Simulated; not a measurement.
C4H11NSe at 4 levels of theory: results, times and hardware

C4H11NSe (SMILES CCC([SeH])CN) has 17 atoms, and is taken here as neutral and with spin multiplicity 1. A run at the CCSD(T)/def2-SVP level (157 basis functions) finished in 64 s, on 4 threads of an Arm Neoverse V1. Every run below took under five minutes.

Neighbour distances include: C–Se 2.01 Å, C–N 1.45 Å, C–C 1.53 to 1.54 Å, Se–H 1.47 Å. Single points, run with an electronic-structure code. Each run used 4 threads of an Arm Neoverse V1.

Method   Basis                       Energy (hartree)  Correlation energy (hartree)  HOMO–LUMO gap (eV)  Dipole (D)  Wall time  Notes
PBE0     def2-SVPD (229 functions)   −2614.37773       –                             6.46                1.80        9.0 s      also forces
MP2      def2-TZVPP (357 functions)  −2613.43960       −1.20155                      –                   –           14 s       14 frozen orbitals
CCSD(T)  def2-SVP (157 functions)    −2612.79585       −1.09033                      –                   –           64 s       14 frozen orbitals

No ratio to PBE0/def2-SVPD is drawn for MP2/def2-TZVPP or CCSD(T)/def2-SVP, since the runs differ in settings.

Another geometry was used too. Neighbour distances include: C–Se 2.01 Å, C–N 1.44 Å, C–C 1.52 to 1.54 Å, Se–H 1.44 Å. Single point, run with an electronic-structure code. Settings: def2-SVP (157 functions); no search from other starts. r²SCAN-D4 took 2.7 s on 4 threads of an Arm Neoverse V1. Result: energy −2614.75958 hartree.

The CCSD(T)/def2-SVP run was launched with:
    dft run input.yaml --threads 4 --pin off --max-ram 7830MiB --events-out events.jsonl --progress --plain --runs-dir runs

Each time is the wall time of a single run on a shared host, where other jobs can slow it. The program was a development build of December 2026, and later builds may differ in speed. Unless noted, its times include a search for a lower state from other starts. The results hold for the settings shown, and need not be converged.
